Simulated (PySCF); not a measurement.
# How long does TPSS take for C3N3S3Yb?

C3N3S3Yb has 10 atoms, and is taken here as neutral and with spin multiplicity 1. A run at the TPSS level (171 basis functions) took 11 s in PySCF, on 4 threads of an Arm Neoverse V2, building on an earlier run.

Neighbour distances: Yb–N 2.13 Å, C–S 1.58 Å, C–N 1.20 Å. Single points with forces, run with PySCF 2.14.0. Settings: Yb lcecp-1-SVP with ECP59, N def2-SVP, C def2-SVP, S def2-SVP (171 functions); density fitting; 13 f electrons in the core, outside the multiplicity; started from an earlier run. Hardware for each run: 4 threads of an Arm Neoverse V2.

| Method | Energy (hartree) | HOMO–LUMO gap (eV) | Wall time |
| --- | --- | --- | --- |
| PBE | −1511.35034 | 2.62 | 7.2 s |
| revPBE | −1511.91855 | 2.70 | 7.3 s |
| TPSS | −1512.28895 | 2.94 | 11 s |

No ratio to PBE is drawn for TPSS, because of a start from an earlier run.

The TPSS run was launched with `OMP_NUM_THREADS=4 python run.py`.

Times are wall-clock times, each measured once on a shared host, where other jobs can slow it. Results belong to these settings; their convergence is not shown here.
